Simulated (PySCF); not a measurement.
# The cost of calculations on C7H14GeO

C7H14GeO (SMILES CC1CC([O][GeH3])C12CC2) has 23 atoms, and is taken here as neutral and with spin multiplicity 1. An NMR calculation at the PBE0/pcSseg-1 level (247 basis functions) needed 60 s in PySCF, on 1 thread of an Arm Neoverse V1.

Neighbour distances include: Ge–O 1.79 Å, C–O 1.39 Å, C–C 1.49 to 1.55 Å, Ge–H 1.53 to 1.54 Å. NMR calculations, run with PySCF 2.14.0 (with in-house routines). Settings: pcSseg-1 (247 functions); density fitting. Hardware for each run: 1 thread of an Arm Neoverse V1.

| Method | Mean C shielding (ppm) | Mean H shielding (ppm) | HOMO–LUMO gap (eV) | Wall time | Notes |
| --- | --- | --- | --- | --- | --- |
| KT2 | 150.2 | 28.97 | 5.38 | 83 s |  |
| PBE0 | 153.4 | 29.17 | 7.74 | 60 s | also field gradients |

No ratio is drawn from the two times, since the runs differ in settings.

Each time is the wall time of a single run on a shared host, where other jobs can slow it. The results hold for the settings shown, and need not be converged.
